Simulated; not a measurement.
# BeGeH at 12 levels of theory: results, times and hardware

BeGeH has 3 atoms, and is taken here with a charge of +1 and with spin multiplicity 3, which need not be its ground state. A run at the full CI/6-31G level (40 basis functions) finished in 29 s, on 1 thread of an Intel Xeon at 2.5 GHz.

Neighbour distances: Be–Ge 2.27 Å, Be–H 1.35 Å. Single points, computed with an electronic-structure code. Settings: 6-31G (40 functions). Each one ran with 1 thread of an Intel Xeon at 2.5 GHz.

| Method | Energy (hartree) | Correlation energy (hartree) | Wall time | Notes |
| --- | --- | --- | --- | --- |
| LDA | −2088.19602 | – | 3.4 s | unrestricted |
| PBE | −2091.24461 | – | 5.5 s | unrestricted |
| r²SCAN | −2091.56236 | – | 6.5 s | unrestricted; also forces |
| HF | −2089.91592 | – | 4.6 s | unrestricted |
| B3LYP | −2091.65561 | – | 3.2 s | unrestricted |
| r²SCANh | −2091.55915 | – | 5.5 s | unrestricted |
| ωB97M-V | −2091.47726 | – | 9.5 s | unrestricted; also forces |
| B2PLYP | −2091.16344 | – | 2.9 s | 15 frozen orbitals; unrestricted |
| RPA@PBE | −2090.01416 | −0.11793 | 7.5 s | 15 frozen orbitals; unrestricted |
| CCSD(T) | −2089.97108 | −0.05516 | 6.5 s | 15 frozen orbitals; unrestricted; also forces |
| CCSDT(Q) | −2089.97150 | −0.05558 | 11 s | 15 frozen orbitals; unrestricted |
| full CI | −2089.97138 | – | 29 s | 15 frozen orbitals; restricted open-shell |

No ratio to PBE is drawn for the higher levels, because of different settings or searches for a lower state. CCSDT(Q) lies 0.42 millihartree below CCSD(T). A busy host probably lengthened the run of HF.

The full CI run was launched with `dft run in.yaml --threads 1 --pin off --events-out ev --progress --plain --max-ram 2393MiB`.

Each time is the wall time of a single run on a host shared with other jobs, which makes it rough. The program was a development build of December 2026, and later builds may differ in speed. Unless noted, its times include a search for a lower state from other starts. Results belong to these settings; their convergence is not shown here.
